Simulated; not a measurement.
# How long does r²SCAN take for Ti3InC?

The system is a crystal of composition Ti3InC. A relaxation of cell and atoms at the r²SCAN level (5 atoms, 6×6×6 k mesh) took 18 s, on 2 threads of an Arm Neoverse V1.

Starting cell: 5 atoms, space group Pm-3m, edges of 4.236 Å, angles of 90°, 15.20 Å³ per atom. Relaxations of cell and atoms, run with an electronic-structure code. Settings: no spin polarisation.
- BLYP (plane waves to 420 eV with PAW; 6×6×6 mesh): 11 s on 2 threads of an Arm Neoverse V1; relaxed volume 15.83 Å³/atom, no gap
- PBE (plane waves to 420 eV with PAW; 6×6×6 mesh): 8.5 s on 2 threads of an Arm Neoverse V1; relaxed volume 15.31 Å³/atom, no gap
- r²SCAN (plane waves to 500 eV with PAW; 6×6×6 mesh): 18 s on 2 threads of an Arm Neoverse V1; relaxed volume 15.16 Å³/atom, no gap
- r²SCAN (plane waves to 500 eV with PAW; 10×10×10 mesh): 71 s on 1 thread of an AMD EPYC 7R43 (Zen 3); relaxed volume 15.15 Å³/atom, no gap

No ratio to PBE is drawn for r²SCAN (6×6×6 mesh) or r²SCAN (10×10×10 mesh), since the runs differ in hardware or settings.

The r²SCAN (6×6×6 mesh) run was launched with `dft run input.yaml --threads 2 --pin off --max-ram 5632MiB --backend cpu --events-out ev --progress --plain --runs-dir out`.

Each time is the wall time of a single run on a shared host, where other jobs can slow it. The program was a development build of December 2026, and later builds may differ in speed. The results hold for the settings shown, and need not be converged.
